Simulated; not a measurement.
# CH3CuGeSi: results and run times by method

CH3CuGeSi (SMILES [CH2]=[Ge]=[Si+][CuH-]) has 7 atoms, and is taken here as neutral and with spin multiplicity 1. A run at the r²SCAN-D4/def2-SVP level (110 basis functions) needed 1.5 s, on 2 threads of an Intel Xeon 6975P-C (Granite Rapids). Every run below took under ten seconds.

Neighbour distances include: Ge–Si 2.39 Å, Cu–Si 2.27 Å, Ge–C 1.87 Å, Cu–H 1.55 Å. Single points, run with an electronic-structure code. Hardware for each run: 2 threads of an Intel Xeon 6975P-C (Granite Rapids).

| Method | Basis | Energy (hartree) | HOMO–LUMO gap (eV) | Wall time | Notes |
| --- | --- | --- | --- | --- | --- |
| r²SCAN-D4 | def2-SVP (110 functions) | −4046.10251 | 0.97 | 1.5 s | no search from other starts |
| HF | STO-3G (53 functions) | −3996.62199 | – | 3.6 s |  |

No cost ratio is given, since the runs differ in settings.

The r²SCAN-D4/def2-SVP run was launched with `dft run input.yaml --threads 2 --pin off --max-ram 4350MiB --events-out events.jsonl --progress --plain --runs-dir runs`.

Each time is the wall time of a single run on a shared host, where other jobs can slow it. The times of the program are those of a development build of December 2026. Unless noted, its times include a search for a lower state from other starts. The results hold for the settings shown, and need not be converged.
